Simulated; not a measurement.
What PBE and CCSD(T) cost for C3H6AlBr

C3H6AlBr (SMILES C=[C](Br)[AlH][CH3]) has 11 atoms, and is taken here as neutral and with spin multiplicity 1. A run at the CCSD(T)/def2-TZVPP level (267 basis functions) needed 4.6 min, on 4 threads of an Arm Neoverse V1. Every run below took under five minutes.

Neighbour distances include: C–Br 1.91 Å, Al–C 1.95 to 1.96 Å, C–C 1.33 Å, Al–H 1.58 Å. Single points, computed with an electronic-structure code. Hardware for each run: 4 threads of an Arm Neoverse V1.

Method     Basis                       Energy (hartree)  Correlation energy (hartree)  HOMO–LUMO gap (eV)  Dipole (D)  Wall time  Notes
PBE-D4     def2-TZVPP (267 functions)  −2933.86299       –                             3.72                2.23        3.1 s      also forces
r²SCAN-D4  def2-TZVPP (267 functions)  −2934.43027       –                             4.16                2.37        6.0 s      also forces
B3LYP-D4   def2-TZVPP (267 functions)  −2934.61861       –                             5.20                2.28        6.5 s      also forces
PBE0-D4    def2-TZVPP (267 functions)  −2933.99029       –                             5.65                –           4.1 s
ωB97X-V    def2-TZVPP (267 functions)  −2934.23385       –                             9.88                –           11 s
B2PLYP     def2-TZVPP (267 functions)  −2933.93369       –                             –                   –           8.0 s      17 frozen orbitals
MP2        def2-QZVPP (510 functions)  −2932.73254       −1.20854                      –                   –           33 s       17 frozen orbitals
CCSD(T)    def2-TZVPP (267 functions)  −2932.39509       −0.93283                      –                   –           4.6 min    17 frozen orbitals

With matching settings and hardware, r²SCAN-D4/def2-TZVPP took about 1.9 times as long as PBE-D4/def2-TZVPP, and B3LYP-D4/def2-TZVPP about 2.1 times. No ratio to PBE-D4/def2-TZVPP is drawn for the other higher levels, since the runs differ in settings.

The CCSD(T)/def2-TZVPP run was launched with:
    dft run in.yaml --threads 4 --pin off --events-out ev --progress --plain --max-ram 10444MiB

Each time is the wall time of a single run on a shared host, where other jobs can slow it. The times of the program are those of a development build of December 2026. Unless noted, its times include a search for a lower state from other starts. Results belong to these settings; their convergence is not shown here.
